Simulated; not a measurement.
# How long does CCSD(T) take for CH8OSSi2?

CH8OSSi2 (SMILES C[SiH](O)S[SiH3]) has 13 atoms, and is taken here as neutral and with spin multiplicity 1. A run at the CCSD(T)/def2-TZVPP level (300 basis functions) finished in 2.2 min, on 4 threads of an Intel Xeon 6975P-C (Granite Rapids). Every run below took under five minutes.

Neighbour distances include: Si–S 2.14 Å, Si–O 1.65 Å, Si–C 1.86 Å, Si–H 1.48 Å. Single points, computed with an electronic-structure code. Hardware for each run: 4 threads of an Intel Xeon 6975P-C (Granite Rapids).

| Method | Basis | Energy (hartree) | Correlation energy (hartree) | HOMO–LUMO gap (eV) | Dipole (D) | Wall time | Notes |
| --- | --- | --- | --- | --- | --- | --- | --- |
| LDA | def2-TZVPP (300 functions) | −1090.86918 | – | 5.45 | – | 1.1 s |  |
| revPBE-D4 | def2-TZVPP (300 functions) | −1095.31424 | – | 5.67 | – | 1.4 s |  |
| B97M-V | def2-TZVPP (300 functions) | −1095.25116 | – | 6.24 | – | 5.5 s |  |
| r²SCAN-D4 | def2-TZVPP (300 functions) | −1095.38150 | – | 6.32 | 1.32 | 3.2 s | also forces |
| BHLYP-D4 | def2-TZVPP (300 functions) | −1095.47203 | – | 9.54 | – | 2.7 s |  |
| HSE06-D4 | def2-TZVPP (300 functions) | −1094.98593 | – | 6.89 | – | 2.8 s |  |
| PBE0-D4 | def2-TZVPP (300 functions) | −1095.01352 | – | 7.66 | – | 2.5 s |  |
| PBE-QIDH | def2-TZVPP (300 functions) | −1094.73759 | – | – | – | 4.4 s | 17 frozen orbitals |
| MP2 | def2-QZVPP (564 functions) | −1093.94117 | −0.91303 | – | – | 19 s | 17 frozen orbitals |
| RPA@PBE | def2-TZVPP (300 functions) | −1094.37732 | −1.45281 | – | – | 3.9 s | 17 frozen orbitals |
| CCSD(T) | def2-TZVPP (300 functions) | −1093.93622 | −0.94316 | – | – | 2.2 min | 17 frozen orbitals |

With matching settings and hardware, PBE-QIDH/def2-TZVPP took about 4.0 times as long as LDA/def2-TZVPP, RPA@PBE/def2-TZVPP about 3.5 times and CCSD(T)/def2-TZVPP about 120 times. No ratio to LDA/def2-TZVPP is drawn for r²SCAN-D4/def2-TZVPP or MP2/def2-QZVPP, since the runs differ in settings.

The CCSD(T)/def2-TZVPP run was launched with `dft run in.yaml --threads 4 --pin off --events-out ev --progress --plain --max-ram 10444MiB`.

Times are wall-clock times, each measured once on a shared host, where other jobs can slow it. The times of the program are those of a development build of December 2026. Unless noted, its times include a search for a lower state from other starts. Results belong to these settings; their convergence is not shown here.
